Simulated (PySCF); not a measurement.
How long does ωB97X take for HoPH3?

HoPH3 has 5 atoms, and is taken here with a charge of +3 and with spin multiplicity 1. A run at the ωB97X level (66 basis functions) finished in 2.0 s in PySCF, on 2 threads of an Intel Xeon 6975P-C (Granite Rapids), building on an earlier run. Every run below took under ten seconds.

Neighbour distances: Ho–P 2.89 Å, P–H 1.43 Å. Single points with forces, computed with PySCF 2.14.0. Settings: Ho lcecp-1-SVP with ECP56, P def2-SVP, H def2-SVP (66 functions); density fitting; 10 f electrons in the core, outside the multiplicity; started from an earlier run. Each run used 2 threads of an Intel Xeon 6975P-C (Granite Rapids).

Method  Energy (hartree)  HOMO–LUMO gap (eV)  Wall time
HF      −378.36572        10.26               0.60 s
ωB97X   −379.35565        9.34                2.0 s

No ratio is drawn from the two times, because of a start from an earlier run.

The ωB97X run was launched with:
    OMP_NUM_THREADS=2 python run.py

Each time is the wall time of a single run on a host shared with other jobs, which makes it rough. Results belong to these settings; their convergence is not shown here.
